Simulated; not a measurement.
# What PBE and r²SCAN cost for Sn5GeTe6

The system is a crystal of composition Sn5GeTe6. A run at the r²SCAN level (12 atoms, 8×8×2 k mesh) needed 12 min, on 1 thread of an Arm Neoverse V2.

Cell: 12 atoms, space group P4/mmm, edges of 4.494, 4.494 and 19.026 Å, angles of 90°, 32.02 Å³ per atom. Single points with forces and stress, computed with an electronic-structure code. Settings: no spin polarisation.

| Method | Basis | k mesh | Gap (eV) | Pressure (GPa) | Largest force (eV/Å) | Wall time | Hardware | Notes |
| --- | --- | --- | --- | --- | --- | --- | --- | --- |
| PBE | PAW, 420 eV | 4×4×1 | 0.80 | −0.1 | 0.025 | 2.7 s | 4 threads, Intel Xeon 6975P-C (Granite Rapids) |  |
| r²SCAN | PAW, 500 eV | 8×8×2 | none | −0.8 | 0.041 | 12 min | 1 thread, Arm Neoverse V2 | also bands on a path, DOS, populations and fields on a grid |

No ratio is drawn from the two times, since the runs differ in hardware and settings.

The r²SCAN run was launched with `dft run input.yaml --threads 1 --pin off --max-ram 2560MiB --backend cpu --events-out ev --progress --plain --runs-dir out`.

Times are wall-clock times, each measured once on a shared host, where other jobs can slow it. The program was a development build of December 2026, and later builds may differ in speed. Gaps are read on the k mesh, which can miss the band edges. The results hold for the settings shown, and need not be converged.
